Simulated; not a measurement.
# How long does CCSD(T) take for C7H7OP?

C7H7OP (SMILES CC(=O)c1ccccp1) has 16 atoms, and is taken here as neutral and with spin multiplicity 1. A run at the CCSD(T)/def2-SVP level (165 basis functions) took 2.3 min, on 2 threads of an Arm Neoverse V2. Every run below took under five minutes.

Neighbour distances: C–P 1.74 to 1.76 Å, C–O 1.22 Å, C–C 1.39 to 1.52 Å, C–H 1.09 to 1.10 Å. Single points, run with an electronic-structure code. Each run used 2 threads of an Arm Neoverse V2.

| Method | Basis | Energy (hartree) | Correlation energy (hartree) | HOMO–LUMO gap (eV) | Dipole (D) | Wall time | Notes |
| --- | --- | --- | --- | --- | --- | --- | --- |
| PBE0 | def2-SVPD (243 functions) | −686.65503 | – | 5.14 | 2.77 | 17 s | also forces |
| MP2 | def2-TZVPP (388 functions) | −686.36407 | −1.48744 | – | – | 35 s | 13 frozen orbitals |
| CCSD(T) | def2-SVP (165 functions) | −685.69747 | −1.32263 | – | – | 2.3 min | 13 frozen orbitals |

No ratio to PBE0/def2-SVPD is drawn for MP2/def2-TZVPP or CCSD(T)/def2-SVP, since the runs differ in settings.

Another geometry was used too. Neighbour distances: C–P 1.73 to 1.75 Å, C–O 1.21 Å, C–C 1.38 to 1.51 Å, C–H 1.08 to 1.09 Å. Single point, computed with an electronic-structure code. Settings: def2-SVP (165 functions); no search from other starts. r²SCAN-D4 took 5.4 s on 2 threads of an Arm Neoverse V2. Result: energy −686.94608 hartree.

The CCSD(T)/def2-SVP run was launched with `dft run input.yaml --threads 2 --pin off --max-ram 5220MiB --events-out events.jsonl --progress --plain --runs-dir runs`.

Each time is the wall time of a single run on a shared host, where other jobs can slow it. The times of the program are those of a development build of December 2026. Unless noted, its times include a search for a lower state from other starts. Results belong to these settings; their convergence is not shown here.
